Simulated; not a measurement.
# What HF and r²SCAN cost for C5H9FO

C5H9FO (SMILES CC(O)CC=CF) has 16 atoms, and is taken here as neutral and with spin multiplicity 1. A run at the r²SCAN-D4/def2-SVP level (143 basis functions) finished in 2.0 s, on 4 threads of an Arm Neoverse V1.

Neighbour distances include: C–F 1.35 Å, C–O 1.41 Å, C–C 1.32 to 1.55 Å, O–H 0.96 Å. Single points, run with an electronic-structure code. Hardware for each run: 4 threads of an Arm Neoverse V1.

| Method | Basis | Energy (hartree) | Wall time | Notes |
| --- | --- | --- | --- | --- |
| r²SCAN-D4 | def2-SVP (143 functions) | −370.50213 | 2.0 s | no search from other starts |
| HF | STO-3G (44 functions) | −364.10323 | 0.18 s |  |

No ratio is drawn from the two times, since the runs differ in settings.

The r²SCAN-D4/def2-SVP run was launched with `dft run input.yaml --threads 4 --pin off --max-ram 7830MiB --events-out events.jsonl --progress --plain --runs-dir runs`.

Times are wall-clock times, each measured once on a shared host, where other jobs can slow it. The times of the program are those of a development build of December 2026. Unless noted, its times include a search for a lower state from other starts. The results hold for the settings shown, and need not be converged.
